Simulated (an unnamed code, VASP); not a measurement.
# CaB15N15 at 3 levels of theory: results, times and hardware

The system is a supercell of composition CaB15N15. A run at the HSE06 level (31 atoms, 1×1×1 shifted k mesh) took 6.3 s in the unnamed code, on 8 threads of an Arm Neoverse V2, building on an earlier run.

Cell: 31 atoms, edges of 6.277 Å, angles of 109.5°, 6.14 Å³ per atom. Single points with forces, run with the unnamed code. Settings: a 1×1×1 shifted k mesh; no spin polarisation. Hardware for each run: 8 threads of an Arm Neoverse V2.
- PBE (plane waves to 550 eV with PAW (an earlier set)): 1.1 s; gap 3.15 eV, largest force 0.018 eV/Å
- r²SCAN (plane waves to 500 eV with PAW (an earlier set)): 1.6 s; gap 3.44 eV, largest force 0.164 eV/Å
- HSE06 (plane waves to 420 eV with PAW (an earlier set); started from an earlier run; also populations and analysis of states): 6.3 s; gap 4.24 eV, largest force 0.284 eV/Å

No ratio to PBE is drawn for r²SCAN or HSE06, since the runs differ in settings. At one k point in this cell, the results of HSE06 may be off.

The cell is the same as above. Single points with forces and stress, run with VASP 6.6.1. Settings: a 1×1×1 shifted k mesh; no spin polarisation.
- PBE (plane waves to 520 eV with PAW (B, Ca_sv, N)): gap 3.16 eV, pressure 21.3 GPa, largest force 0.105 eV/Å
- r²SCAN (plane waves to 580 eV with PAW (B, Ca_sv, N)): gap 3.44 eV, pressure 18.3 GPa, largest force 0.142 eV/Å
- HSE06 (plane waves to 520 eV with PAW (B, Ca_sv, N); PRECFOCK = Fast; also fields on a grid): gap 4.23 eV, pressure 12.9 GPa, largest force 0.202 eV/Å

From PBE to HSE06 the gap goes from 3.16 to 4.23 eV.

The HSE06 (unnamed code) run was launched with `dft run input.yaml --threads 8 --pin off --max-ram 19783MiB --backend cpu --events-out ev --progress --plain --runs-dir out`.

Times are wall-clock times, each measured once on a shared host, where other jobs can slow it. The times of the unnamed code are those of a development build of December 2026. Gaps lie between the cell's highest filled and lowest empty level on the k mesh. The 1×1×1 mesh is coarse, and a denser one would cost more. Results belong to these settings; their convergence is not shown here.
